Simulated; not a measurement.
# CH6InN at 11 levels of theory: results, times and hardware

CH6InN has 9 atoms, and is taken here as neutral and with spin multiplicity 1. A run at the CCSD(T)/def2-TZVPP level (196 basis functions) needed 55 s, on 4 threads of an Arm Neoverse V1.

Neighbour distances include: In–N 2.01 Å, In–C 2.14 Å, In–H 1.72 Å, N–H 1.01 Å. The geometry need not be a minimum. Single points, computed with an electronic-structure code. Settings: core potential. Hardware for each run: 4 threads of an Arm Neoverse V1.

| Method | Basis | Energy (hartree) | Correlation energy (hartree) | HOMO–LUMO gap (eV) | Wall time | Notes |
| --- | --- | --- | --- | --- | --- | --- |
| LDA | def2-TZVPP (196 functions) | −285.45832 | – | – | 0.80 s |  |
| PBE-D4 | def2-TZVPP (196 functions) | −286.51105 | – | – | 1.3 s |  |
| B97M-V | def2-TZVPP (196 functions) | −286.62871 | – | – | 6.5 s |  |
| r²SCAN-D4 | def2-TZVPP (196 functions) | −286.64903 | – | – | 2.7 s |  |
| B3LYP-D4 | def2-TZVPP (196 functions) | −286.71958 | – | – | 1.6 s |  |
| PBE0-D4 | def2-TZVPP (196 functions) | −286.52164 | – | 6.02 | 1.6 s |  |
| ωB97M-V | def2-TZVPP (196 functions) | −286.52760 | – | – | 5.5 s |  |
| B2PLYP | def2-TZVPP (196 functions) | −286.33596 | – | – | 3.3 s | 6 frozen orbitals |
| MP2 | def2-QZVPP (376 functions) | −285.96991 | −0.91492 | – | 11 s | 6 frozen orbitals |
| RPA@PBE | def2-TZVPP (196 functions) | −286.10186 | −1.09621 | – | 4.2 s | 6 frozen orbitals |
| CCSD(T) | def2-TZVPP (196 functions) | −285.79309 | −0.74477 | – | 55 s | 6 frozen orbitals |

On like hardware and at like settings, B2PLYP/def2-TZVPP took about 2.5 times as long as PBE-D4/def2-TZVPP, RPA@PBE/def2-TZVPP about 3.2 times and CCSD(T)/def2-TZVPP about 42 times. No ratio to PBE-D4/def2-TZVPP is drawn for MP2/def2-QZVPP, since the runs differ in settings.

The CCSD(T)/def2-TZVPP run was launched with `dft run in.yaml --threads 4 --pin off --events-out ev --progress --plain --max-ram 9574MiB`.

Times are wall-clock times, each measured once on a host shared with other jobs, which makes it rough. The times of the program are those of a development build of December 2026. Unless noted, its times include a search for a lower state from other starts. Results belong to these settings; their convergence is not shown here.
